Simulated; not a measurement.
# The cost of calculations on C7H4N2O

C7H4N2O (SMILES N#Cc1ccc(C=O)nc1) has 14 atoms, and is taken here as neutral and with spin multiplicity 1. A run at the CCSD(T)/def2-SVP level (160 basis functions) needed 2.4 min, on 2 threads of an Arm Neoverse V1. Every run below took under five minutes.

Neighbour distances: C–O 1.21 Å, C–N 1.16 to 1.34 Å, C–C 1.39 to 1.50 Å, C–H 1.09 to 1.12 Å. Single points, run with an electronic-structure code. Each run used 2 threads of an Arm Neoverse V1.

| Method | Basis | Energy (hartree) | Correlation energy (hartree) | Wall time | Notes |
| --- | --- | --- | --- | --- | --- |
| MP2 | def2-TZVPP (366 functions) | −452.99345 | −1.67857 | 31 s | 10 frozen orbitals |
| CCSD(T) | def2-SVP (160 functions) | −452.27567 | −1.47266 | 2.4 min | 10 frozen orbitals |

No ratio is drawn from the two times, since the runs differ in settings.

Another geometry was used too. Neighbour distances: C–O 1.20 Å, C–N 1.15 to 1.33 Å, C–C 1.38 to 1.48 Å, C–H 1.08 to 1.10 Å. Single point, run with an electronic-structure code. Settings: def2-SVP (160 functions); no search from other starts. r²SCAN-D4 took 4.8 s on 2 threads of an Arm Neoverse V1. Result: energy −453.25965 hartree, HOMO–LUMO gap 2.85 eV.

The CCSD(T)/def2-SVP run was launched with `dft run input.yaml --threads 2 --pin off --max-ram 5220MiB --events-out events.jsonl --progress --plain --runs-dir runs`.

Each time is the wall time of a single run on a shared host, where other jobs can slow it. The program was a development build of December 2026, and later builds may differ in speed. Unless noted, its times include a search for a lower state from other starts. Results belong to these settings; their convergence is not shown here.
